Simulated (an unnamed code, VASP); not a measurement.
# B16As15: results and run times by method

The system is a supercell of composition B16As15 with a charge of +3 per cell. A run at the PBE0 level (31 atoms, 1×1×1 k mesh) took 2.7 min in VASP, with 1 MPI rank on an Intel Xeon.

Cell: 31 atoms, edges of 8.330 Å, angles of 109.5°, 14.35 Å³ per atom. Single points with forces and stress, computed with VASP 6.6.1. Settings: plane waves to 420 eV with PAW (As, B); a 1×1×1 k mesh; no spin polarisation.

| Method | Largest force (eV/Å) | Wall time | Hardware | Notes |
| --- | --- | --- | --- | --- |
| PBE | 0.033 | 2.7 min | 1 MPI rank, Intel Xeon Platinum 8259CL (Cascade Lake) | also fields on a grid |
| PBE0 | 0.126 | 2.7 min | 1 MPI rank, Intel Xeon | PRECFOCK = Fast |
| PBE0 | 0.126 | 57 s | 1 × NVIDIA H100 + 1 MPI rank, AMD EPYC 7R13 (Zen 3) | PRECFOCK = Fast |

No ratio to PBE is drawn for PBE0 (CPU) or PBE0 (GPU), since the runs differ in hardware and settings. The times of PBE0 (CPU) and PBE0 (GPU) include a first step with PBE, which took 51 s and 26 s. A busy host probably lengthened the run of PBE0 (GPU).

Cell: 31 atoms, edges of 8.330 Å, angles of 109.5°, 14.35 Å³ per atom. Its atoms' positions may differ from those above. Single points with forces, computed with the unnamed code. Settings: a 1×1×1 shifted k mesh; no spin polarisation. Each one ran with 8 threads of an Intel Xeon 6975P-C (Granite Rapids).

| Method | Basis | Gap (eV) | Largest force (eV/Å) |
| --- | --- | --- | --- |
| PBE | PAW (an earlier set), 550 eV | 0.73 | 0.014 |
| r²SCAN | PAW (an earlier set), 500 eV | 0.91 | 0.056 |

Each step of the PBE0 (CPU) run was launched with `mpirun -np 1 vasp_gam > vasp.out`.

Each time is the wall time of a single run on a shared host, where other jobs can slow it. Other jobs may have used the GPU too. Gaps lie between the cell's highest filled and lowest empty level on the k mesh. The 1×1×1 mesh is coarse, and a denser one would cost more. The results hold for the settings shown, and need not be converged.
